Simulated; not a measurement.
# How long does PBE0 take for C2H6AlBr?

C2H6AlBr has 10 atoms, and is taken here with a charge of +1 and with spin multiplicity 2. A run at the PBE0-D4/def2-TZVP level (183 basis functions) finished in 4.3 s, on 4 threads of an Intel Xeon Platinum 8488C (Sapphire Rapids), building on an earlier run. Every run below took under ten seconds.

Neighbour distances: Al–Br 2.28 Å, Al–C 1.95 Å, C–H 1.10 Å. Single points, run with an electronic-structure code. Settings: def2-TZVP (183 functions); unrestricted; no search from other starts; started from an earlier run. Each run used 4 threads of an Intel Xeon Platinum 8488C (Sapphire Rapids).

| Method | Energy (hartree) | Wall time |
| --- | --- | --- |
| PBE-D4 | −2895.55257 | 2.5 s |
| r²SCAN-D4 | −2896.09339 | 4.4 s |
| PBE0-D4 | −2895.66886 | 4.3 s |

No ratio to PBE-D4 is drawn for r²SCAN-D4 or PBE0-D4, because of a start from an earlier run.

The PBE0-D4 run was launched with `dft run in.yaml --threads 4 --pin off --events-out ev --progress --plain --max-ram 3916MiB`.

Each time is the wall time of a single run on a host shared with other jobs, which makes it rough. The program was a development build of December 2026, and later builds may differ in speed. The results hold for the settings shown, and need not be converged.
